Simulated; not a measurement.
# C4H9FSi2 at 3 levels of theory: results, times and hardware

C4H9FSi2 (SMILES C=CC([SiH3])=C[SiH2]F) has 16 atoms, and is taken here as neutral and with spin multiplicity 1. A run at the CCSD(T)/def2-SVP level (151 basis functions) needed 27 s, on 4 threads of an Arm Neoverse V2. Every run below took under a minute.

Neighbour distances include: Si–F 1.65 Å, Si–C 1.87 to 1.90 Å, C–C 1.35 to 1.47 Å, Si–H 1.50 to 1.51 Å. Single points, run with an electronic-structure code. Hardware for each run: 4 threads of an Arm Neoverse V2.
- MP2 (def2-TZVPP, 365 functions; 15 frozen orbitals): 9.9 s; energy −835.30035 hartree, correlation energy −1.14358 hartree
- CCSD(T) (def2-SVP, 151 functions; 15 frozen orbitals): 27 s; energy −834.67177 hartree, correlation energy −1.02273 hartree

No ratio is drawn from the two times, since the runs differ in settings.

Another geometry was used too. Neighbour distances include: Si–F 1.62 Å, Si–C 1.87 to 1.90 Å, C–C 1.33 to 1.46 Å, Si–H 1.45 to 1.47 Å. Single point, computed with an electronic-structure code. Settings: def2-SVP (151 functions); no search from other starts. r²SCAN-D4 took 2.1 s on 4 threads of an Arm Neoverse V2. Result: energy −836.10085 hartree.

The CCSD(T)/def2-SVP run was launched with `dft run input.yaml --threads 4 --pin off --max-ram 7830MiB --events-out events.jsonl --progress --plain --runs-dir runs`.

Each time is the wall time of a single run on a host shared with other jobs, which makes it rough. The program was a development build of December 2026, and later builds may differ in speed. Unless noted, its times include a search for a lower state from other starts. The results hold for the settings shown, and need not be converged.
